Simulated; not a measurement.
# What LDA and r²SCAN cost for Al2Si2H6

Al2Si2H6 has 10 atoms, and is taken here with a charge of −1 and with spin multiplicity 2. A run at the r²SCAN-D3(BJ)-ATM/aug-cc-pVDZ level (162 basis functions) finished in 22 s, on 2 threads of an AMD EPYC 9R14 (Zen 4).

Neighbour distances: Al–Si 2.34 to 2.46 Å, Al–Al 2.48 Å, Si–H 1.49 to 1.58 Å, Al–H 1.58 to 1.88 Å. Single points, computed with an electronic-structure code. Settings: unrestricted. Each run used 2 threads of an AMD EPYC 9R14 (Zen 4).
- LDA (def2-SVP, 102 functions): 2.7 s; energy −1062.59659 hartree
- r²SCAN-D3(BJ)-ATM (aug-cc-pVDZ, 162 functions; density fitting; also forces): 22 s; energy −1067.30698 hartree

No cost ratio is given, since the runs differ in settings.

The r²SCAN-D3(BJ)-ATM/aug-cc-pVDZ run was launched with `dft run in.yaml --threads 2 --pin off --events-out ev --progress --plain --max-ram 4352MiB`.

Times are wall-clock times, each measured once on a host shared with other jobs, which makes it rough. The program was a development build of December 2026, and later builds may differ in speed. Unless noted, its times include a search for a lower state from other starts. Results belong to these settings; their convergence is not shown here.
